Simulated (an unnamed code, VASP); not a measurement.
How long does HSE06 take for Ga15P17?

The system is a supercell of composition Ga15P17 with a charge of +2 per cell. A run at the HSE06 level (32 atoms, 1×1×1 shifted k mesh) finished in 14 min in VASP, with 1 MPI rank on an AMD EPYC (Zen 5).

Cell: 32 atoms, edges of 9.442 Å, angles of 109.5°, 20.25 Å³ per atom. Single points with forces and stress, computed with VASP 6.6.1. Settings: plane waves to 400 eV with PAW (Ga_d, P); no spin polarisation. Each one ran with 1 MPI rank on an AMD EPYC (Zen 5).

Method  k mesh         Largest force (eV/Å)  Wall time  Notes
PBE     1×1×1          0.284                 2.0 min    also fields on a grid
HSE06   1×1×1 shifted  0.154                 14 min     PRECFOCK = Fast; symmetry off

No ratio is drawn from the two times, since the runs differ in settings. The time of HSE06 includes a first step with PBE, which took 2.5 min.

The cell is the same as above. Single points with forces, computed with the unnamed code. Settings: a 1×1×1 shifted k mesh; no spin polarisation. Each run used 8 threads of an Intel Xeon Platinum 8559C (Emerald Rapids).

Method  Basis                         Gap (eV)  Largest force (eV/Å)
PBE     PAW (an earlier set), 550 eV  1.60      0.031
r²SCAN  PAW (an earlier set), 500 eV  1.89      0.025

Each step of the HSE06 run was launched with:
    mpirun -np 1 vasp_std > vasp.out

Times are wall-clock times, each measured once on a host shared with other jobs, which makes it rough. The unnamed code was a development build of December 2026. Gaps lie between the cell's highest filled and lowest empty level on the k mesh. The 1×1×1 mesh is coarse, and a denser one would cost more. The results hold for the settings shown, and need not be converged.
